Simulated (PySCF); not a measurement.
# C7H6OS: results and run times by method

C7H6OS (SMILES Cc1coc2ccsc12) has 15 atoms, and is taken here as neutral and with spin multiplicity 1. A TDDFT calculation at the PBE0/def2-SVPD level (238 basis functions) needed 43 s in PySCF, on 1 thread of an Arm Neoverse V2.

Neighbour distances: C–S 1.72 to 1.74 Å, C–O 1.35 to 1.36 Å, C–C 1.36 to 1.49 Å, C–H 1.07 to 1.09 Å. TDDFT calculations with polarisability, run with PySCF 2.14.0 (with in-house routines). Settings: def2-SVPD (238 functions); density fitting.

| Method | Lowest singlet excitation (eV) | HOMO–LUMO gap (eV) | Wall time | Hardware | Notes |
| --- | --- | --- | --- | --- | --- |
| HCTH407 | 4.72 | 3.81 | 35 s | 1 thread, AMD EPYC 7B13 (Zen 3) | 1 singlet |
| PBE0 | 5.02 | 5.56 | 43 s | 1 thread, Arm Neoverse V2 | 6 singlets and 2 triplets; also fields on a grid |

No cost ratio is given, since the runs differ in hardware and settings.

Times are wall-clock times, each measured once on a host shared with other jobs, which makes it rough. Results belong to these settings; their convergence is not shown here.
